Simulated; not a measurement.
# What HF and r²SCAN cost for C2H3ClF2Zn

C2H3ClF2Zn (SMILES FC[CH](F)[Zn][Cl]) has 9 atoms, and is taken here as neutral and with spin multiplicity 1. A run at the r²SCAN-D4/def2-SVP level (120 basis functions) finished in 4.5 s, on 2 threads of an AMD EPYC 7R43 (Zen 3). Every run below took under ten seconds.

Neighbour distances include: Zn–Cl 2.12 Å, Zn–C 2.05 Å, C–F 1.39 to 1.40 Å, C–C 1.51 Å. Single points, run with an electronic-structure code. Each run used 2 threads of an AMD EPYC 7R43 (Zen 3).
- r²SCAN-D4 (def2-SVP, 120 functions; no search from other starts): 4.5 s; energy −2516.53331 hartree, HOMO–LUMO gap 4.65 eV
- HF (STO-3G, 50 functions): 3.6 s; energy −2484.53015 hartree

No ratio is drawn from the two times, since the runs differ in settings.

The r²SCAN-D4/def2-SVP run was launched with `dft run input.yaml --threads 2 --pin off --max-ram 4350MiB --events-out events.jsonl --progress --plain --runs-dir runs`.

Times are wall-clock times, each measured once on a host shared with other jobs, which makes it rough. The program was a development build of December 2026, and later builds may differ in speed. Unless noted, its times include a search for a lower state from other starts. The results hold for the settings shown, and need not be converged.
